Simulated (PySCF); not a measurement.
# Timings for C8H9N: WP04, PBE0 and more

C8H9N (SMILES [H]N=CC1=CC=CCC=C1) has 18 atoms, and is taken here as neutral and with spin multiplicity 1. An NMR calculation at the PBE0/pcSseg-1 level (198 basis functions) finished in 24 s in PySCF, on 1 thread of an Arm Neoverse V2. Every run below took under a minute.

Neighbour distances: C–N 1.26 Å, C–C 1.34 to 1.50 Å, N–H 1.02 Å, C–H 1.08 to 1.09 Å. NMR calculations, computed with PySCF 2.14.0 (with in-house routines). Settings: pcSseg-1 (198 functions); density fitting. Each run used 1 thread of an Arm Neoverse V2.

| Method | Mean C shielding (ppm) | Mean H shielding (ppm) | HOMO–LUMO gap (eV) | Wall time | Notes |
| --- | --- | --- | --- | --- | --- |
| PBE0 | 61.0 | 25.54 | 5.20 | 24 s | also field gradients |
| WP04 | 49.8 | 26.12 | 4.25 | 23 s |  |
| ωB97X-D | 59.1 | 25.57 | 8.57 | 30 s | continuum solvent, tetrahydrofuran |

No ratio to PBE0 is drawn for WP04 or ωB97X-D, since the runs differ in settings.

Times are wall-clock times, each measured once on a host shared with other jobs, which makes it rough. The results hold for the settings shown, and need not be converged.
